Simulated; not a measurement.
# CFSi at 12 levels of theory: results, times and hardware

CFSi has 3 atoms, and is taken here with a charge of +1 and with spin multiplicity 3, which need not be its ground state. A run at the CCSDT(Q)/cc-pVTZ level (94 basis functions) took 44 s, on one NVIDIA H100 GPU and 2 threads of an AMD EPYC 7R13 (Zen 3).

Neighbour distances: Si–C 1.69 Å, C–F 1.28 Å. Single points, run with an electronic-structure code. Settings: unrestricted.

| Method | Basis | Energy (hartree) | Correlation energy (hartree) | Wall time | Hardware | Notes |
| --- | --- | --- | --- | --- | --- | --- |
| PBE | cc-pVTZ (94 functions) | −426.74572 | – | 7.5 s | 1 × NVIDIA H100 + 2 threads, AMD EPYC 7R13 (Zen 3) |  |
| r²SCAN | cc-pVTZ (94 functions) | −426.93999 | – | 10 s | 1 × NVIDIA H100 + 2 threads, AMD EPYC 7R13 (Zen 3) |  |
| HF | cc-pVTZ (94 functions) | −425.88215 | – | 1.7 s | 1 thread, AMD EPYC 7R13 (Zen 3) |  |
| B3LYP | cc-pVTZ (94 functions) | −427.04826 | – | 7.5 s | 1 × NVIDIA H100 + 2 threads, AMD EPYC 7R13 (Zen 3) |  |
| PBE0 | cc-pVTZ (94 functions) | −426.76523 | – | 13 s | 1 × NVIDIA H100 + 2 threads, AMD EPYC 7R13 (Zen 3) |  |
| ωB97M-V | cc-pVTZ (94 functions) | −426.98354 | – | 9.0 s | 1 × NVIDIA H100 + 2 threads, AMD EPYC 7R13 (Zen 3) |  |
| B2PLYP | cc-pVTZ (94 functions) | −426.82599 | – | 15 s | 1 × NVIDIA H100 + 2 threads, AMD EPYC 7R13 (Zen 3) | 7 frozen orbitals |
| MP2 | cc-pVDZ (46 functions) | −426.15259 | −0.33024 | 0.90 s | 1 thread, Arm Neoverse V2 | 7 frozen orbitals |
| RPA@PBE | cc-pVTZ (94 functions) | −426.55799 | −0.71847 | 12 s | 1 × NVIDIA H100 + 2 threads, AMD EPYC 7R13 (Zen 3) | 7 frozen orbitals |
| CCSD(T) | cc-pVTZ (94 functions) | −426.34727 | −0.46510 | 11 s | 1 × NVIDIA H100 + 2 threads, AMD EPYC 7R13 (Zen 3) | 7 frozen orbitals |
| CCSD(T) | def2-QZVPP (184 functions) | −426.39642 | −0.49602 | 13 s | 4 threads, Arm Neoverse V2 | 7 frozen orbitals |
| CCSDT(Q) | cc-pVTZ (94 functions) | −426.34966 | −0.46749 | 44 s | 1 × NVIDIA H100 + 2 threads, AMD EPYC 7R13 (Zen 3) | 7 frozen orbitals |

No ratio to PBE/cc-pVTZ is drawn for the higher levels, because of different hardware or settings or searches for a lower state. CCSDT(Q)/cc-pVTZ lies 2.39 millihartree below CCSD(T)/cc-pVTZ.

Another geometry was used too. Neighbour distances: Si–C 1.90 Å, C–F 1.30 Å. Single points, run with an electronic-structure code. Settings: cc-pVDZ (46 functions). Each run used 1 thread of an Arm Neoverse V1.

| Method | Energy (hartree) | Wall time | Notes |
| --- | --- | --- | --- |
| PBE | −426.68337 | 1.2 s | unrestricted |
| SC-NEVPT2(6,4) | −426.13327 | 1.8 s | frozen core; restricted open-shell; density fitting; also forces |

No ratio is drawn from the two times, since the runs differ in settings.

The CCSDT(Q)/cc-pVTZ run was launched with `dft run in.yaml --threads 2 --pin off --events-out ev --progress --plain --max-ram 24576MiB --backend cuda --devices 0, --max-vram 18GiB`.

Times are wall-clock times, each measured once on a host shared with other jobs, which makes it rough. Other jobs may have used the GPU too. The times of the program are those of a development build of December 2026. Unless noted, its times include a search for a lower state from other starts. Results belong to these settings; their convergence is not shown here.
